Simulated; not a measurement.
# How long does HSE06 take for C28H28CrN4?

C28H28CrN4 has 61 atoms, and is taken here with a charge of −1 and with spin multiplicity 4, which need not be its ground state. A run at the HSE06-D4/def2-SVP level (619 basis functions) took 36 s, on one NVIDIA H100 GPU and 2 threads of an AMD EPYC 7R13 (Zen 3), building on an earlier run. Every run below took under five minutes.

Neighbour distances: Cr–N 2.03 Å, C–N 1.37 Å, C–C 1.38 to 1.49 Å, C–H 1.09 to 1.10 Å. Single points, computed with an electronic-structure code. Settings: def2-SVP (619 functions); unrestricted; no search from other starts; density fitting; started from an earlier run. Each run used one NVIDIA H100 GPU and 2 threads of an AMD EPYC 7R13 (Zen 3).

| Method | Energy (hartree) | Wall time |
| --- | --- | --- |
| PBE-D4 | −2344.74825 | 11 s |
| r²SCAN-D4 | −2345.79036 | 22 s |
| BHLYP-D4 | −2345.70618 | 55 s |
| HSE06-D4 | −2344.74807 | 36 s |
| ωB97X-V | −2345.96653 | 95 s |

No ratio to PBE-D4 is drawn for the higher levels, because of a start from an earlier run. The highest filled level lies above zero in at least one run, where the extra charge is then held only by the finite basis. ⟨S²⟩ of the unrestricted determinant reaches 4.72, against 3.75 for a pure spin state.

The HSE06-D4 run was launched with `dft run in.yaml --threads 2 --pin off --events-out ev --progress --plain --max-ram 22528MiB --backend cuda --devices 0, --max-vram 18GiB`.

Each time is the wall time of a single run on a shared host, where other jobs can slow it. Other jobs may have used the GPU too. The program was a development build of December 2026, and later builds may differ in speed. Results belong to these settings; their convergence is not shown here.
